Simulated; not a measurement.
# The cost of calculations on C3H2FMg

C3H2FMg (SMILES Fc1[cH+][c]1[MgH]) has 7 atoms, and is taken here with a charge of +1 and with spin multiplicity 1. A run at the r²SCAN-D4/def2-SVP level (84 basis functions) took 2.3 s, on 1 thread of an Arm Neoverse V2.

Neighbour distances include: Mg–C 2.25 Å, C–F 1.27 Å, C–C 1.36 to 1.41 Å, Mg–H 1.57 Å. Single points, run with an electronic-structure code. Each run used 1 thread of an Arm Neoverse V2.
- r²SCAN-D4 (def2-SVP, 84 functions; no search from other starts): 2.3 s; energy −414.68036 hartree
- HF (STO-3G, 31 functions): 0.14 s; energy −408.27337 hartree

No ratio is drawn from the two times, since the runs differ in settings.

The r²SCAN-D4/def2-SVP run was launched with `dft run input.yaml --threads 1 --pin off --max-ram 2610MiB --events-out events.jsonl --progress --plain --runs-dir runs`.

Times are wall-clock times, each measured once on a shared host, where other jobs can slow it. The program was a development build of December 2026, and later builds may differ in speed. Unless noted, its times include a search for a lower state from other starts. The results hold for the settings shown, and need not be converged.
